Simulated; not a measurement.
# What PBE and PBE0 cost for MoN2H4O2

MoN2H4O2 has 9 atoms, and is taken here with a charge of +1 and with spin multiplicity 2. A run at the PBE0-D4/def2-TZVP level (188 basis functions) finished in 11 s, on 4 threads of an Arm Neoverse V1, building on an earlier run. Every run below took under a minute.

Neighbour distances: Mo–O 1.90 Å, Mo–N 1.73 Å, O–H 0.97 Å, N–H 1.02 Å. Single points, computed with an electronic-structure code. Settings: def2-TZVP (188 functions); unrestricted; no search from other starts; core potential; started from an earlier run. Each one ran with 4 threads of an Arm Neoverse V1.
- PBE-D4: 3.7 s; energy −330.22568 hartree
- r²SCAN-D4: 8.5 s; energy −330.36640 hartree
- PBE0-D4: 11 s; energy −330.13615 hartree

No ratio to PBE-D4 is drawn for r²SCAN-D4 or PBE0-D4, because of a start from an earlier run.

The PBE0-D4 run was launched with `dft run in.yaml --threads 4 --pin off --events-out ev --progress --plain --max-ram 3916MiB`.

Times are wall-clock times, each measured once on a host shared with other jobs, which makes it rough. The times of the program are those of a development build of December 2026. The results hold for the settings shown, and need not be converged.
